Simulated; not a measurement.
# The cost of calculations on O3I

The system is a periodic cell of composition O3I. A relaxation of cell and atoms at the r²SCAN level (16 atoms, 6×4×4 k mesh) took 12 min, on 1 thread of a virtual AMD Turin (Zen 5).

Starting cell: 16 atoms, space group P-1, edges of 5.094, 6.731 and 6.771 Å, angles of 97.6°, 95.9° and 105.2°, 13.73 Å³ per atom. Relaxations of cell and atoms, computed with an electronic-structure code. Settings: no spin polarisation.
- PBE (plane waves to 420 eV with PAW; 4×4×4 mesh): 4.7 min on 4 threads of an AMD EPYC 7R43 (Zen 3); relaxed volume 15.32 Å³/atom, gap 1.93 eV
- r²SCAN (plane waves to 500 eV with PAW; 6×4×4 mesh): 12 min on 1 thread of a virtual AMD Turin (Zen 5); relaxed volume 13.99 Å³/atom, gap 2.65 eV

No ratio is drawn from the two times, since the runs differ in hardware and settings.

The r²SCAN run was launched with `dft run input.yaml --threads 1 --pin off --max-ram 3072MiB --backend cpu --events-out ev --progress --plain --runs-dir out`.

Times are wall-clock times, each measured once on a host shared with other jobs, which makes it rough. The program was a development build of December 2026, and later builds may differ in speed. Gaps are read on the k mesh, which can miss the band edges. Results belong to these settings; their convergence is not shown here.
